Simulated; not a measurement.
# How long does PBE0 take for Hf3Si?

Hf3Si has 4 atoms, and is taken here with a charge of −1 and with spin multiplicity 2. A run at the PBE0-D4/def2-TZVPD level (172 basis functions) finished in 25 s, on 4 threads of an Arm Neoverse V2, building on an earlier run.

Neighbour distances: Hf–Hf 2.72 to 2.84 Å, Hf–Si 2.53 Å. Single points, run with an electronic-structure code. Settings: def2-TZVPD (172 functions); unrestricted; no search from other starts; core potential; started from an earlier run. Each one ran with 4 threads of an Arm Neoverse V2.

| Method | Energy (hartree) | Wall time |
| --- | --- | --- |
| PBE-D4 | −433.31272 | 9.0 s |
| r²SCAN-D4 | −433.39177 | 48 s |
| PBE0-D4 | −433.19428 | 25 s |

No ratio to PBE-D4 is drawn for r²SCAN-D4 or PBE0-D4, because of a start from an earlier run. The highest filled level lies above zero in at least one run, where the extra charge is then held only by the finite basis. ⟨S²⟩ of the unrestricted determinant reaches 2.02, against 0.75 for a pure spin state.

The PBE0-D4 run was launched with `dft run in.yaml --threads 4 --pin off --events-out ev --progress --plain --max-ram 3916MiB`.

Each time is the wall time of a single run on a shared host, where other jobs can slow it. The times of the program are those of a development build of December 2026. The results hold for the settings shown, and need not be converged.
